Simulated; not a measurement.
How long does HSE06 take for Si27C26Te?

The system is a supercell of composition Si27C26Te. A run at the HSE06 level (54 atoms, 1×1×1 shifted k mesh) took 25 s, on 8 threads of an Intel Xeon 6975P-C (Granite Rapids), building on an earlier run.

Cell: 54 atoms, edges of 9.291 Å, angles of 60°, 10.50 Å³ per atom. Single points with forces, run with an electronic-structure code. Settings: no spin polarisation. Each one ran with 8 threads of an Intel Xeon 6975P-C (Granite Rapids).

Method  Basis                         k mesh         Gap (eV)  Largest force (eV/Å)  Wall time  Notes
PBE     PAW (an earlier set), 420 eV  2×2×2 shifted  0.36      0.011                 4.4 s      started from an earlier run; also populations and analysis of states
r²SCAN  PAW (an earlier set), 500 eV  2×2×2 shifted  0.40      0.228                 10 s
HSE06   PAW (an earlier set), 420 eV  1×1×1 shifted  –         0.860                 25 s       started from an earlier run; also populations and analysis of states

No ratio to PBE is drawn for r²SCAN or HSE06, since the runs differ in settings. At one k point in this cell, the results of HSE06 may be off.

The HSE06 run was launched with:
    dft run input.yaml --threads 8 --pin off --max-ram 18841MiB --backend cpu --events-out ev --progress --plain --runs-dir out

Each time is the wall time of a single run on a shared host, where other jobs can slow it. The times of the program are those of a development build of December 2026. Gaps lie between the cell's highest filled and lowest empty level on the k mesh. The 1×1×1 mesh is coarse, and a denser one would cost more. Results belong to these settings; their convergence is not shown here.
